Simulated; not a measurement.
# C6H5NO at 3 levels of theory: results, times and hardware

C6H5NO (SMILES N#CC1=CC=C(O)C1) has 13 atoms, and is taken here as neutral and with spin multiplicity 1. A run at the CCSD(T)/def2-SVP level (137 basis functions) needed 40 s, on 2 threads of an Intel Xeon at 2.7 GHz. Every run below took under a minute.

Neighbour distances include: C–O 1.34 Å, C–N 1.17 Å, C–C 1.37 to 1.51 Å, O–H 0.97 Å. Single points, computed with an electronic-structure code. Each one ran with 2 threads of an Intel Xeon at 2.7 GHz.
- MP2 (def2-TZVPP, 318 functions; 8 frozen orbitals): 18 s; energy −360.88305 hartree, correlation energy −1.36180 hartree
- CCSD(T) (def2-SVP, 137 functions; 8 frozen orbitals): 40 s; energy −360.31127 hartree, correlation energy −1.20035 hartree

No ratio is drawn from the two times, since the runs differ in settings.

Another geometry was used too. Neighbour distances include: C–O 1.35 Å, C–N 1.15 Å, C–C 1.35 to 1.50 Å, O–H 0.96 Å. Single point, computed with an electronic-structure code. Settings: def2-SVP (137 functions); no search from other starts. r²SCAN-D4 took 2.3 s on 2 threads of an Intel Xeon at 2.7 GHz. Result: energy −361.10289 hartree, HOMO–LUMO gap 3.25 eV.

The CCSD(T)/def2-SVP run was launched with `dft run input.yaml --threads 2 --pin off --max-ram 5220MiB --events-out events.jsonl --progress --plain --runs-dir runs`.

Each time is the wall time of a single run on a shared host, where other jobs can slow it. The times of the program are those of a development build of December 2026. Unless noted, its times include a search for a lower state from other starts. The results hold for the settings shown, and need not be converged.
